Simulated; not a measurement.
Li9F9: results and run times by method

Li9F9 has 18 atoms, and is taken here as neutral and with spin multiplicity 3, which need not be its ground state. A run at the PBE0-D4/def2-TZVP level (405 basis functions) finished in 3.1 min, on 4 threads of an Arm Neoverse V1.

Neighbour distances: Li–F 1.77 to 1.84 Å, Li–Li 2.44 to 3.11 Å. Single points, computed with an electronic-structure code. Settings: def2-TZVP (405 functions); unrestricted; no search from other starts. Each one ran with 4 threads of an Arm Neoverse V1.

Method   Energy (hartree)  Wall time  Notes
PBE-D4   −966.60601        38 s       started from an earlier run
PBE0-D4  −966.57966        3.1 min

No ratio is drawn from the two times, since the runs differ in settings.

The PBE0-D4 run was launched with:
    dft run in.yaml --threads 4 --pin off --events-out ev --progress --plain --max-ram 6963MiB

Each time is the wall time of a single run on a shared host, where other jobs can slow it. The program was a development build of December 2026, and later builds may differ in speed. The results hold for the settings shown, and need not be converged.
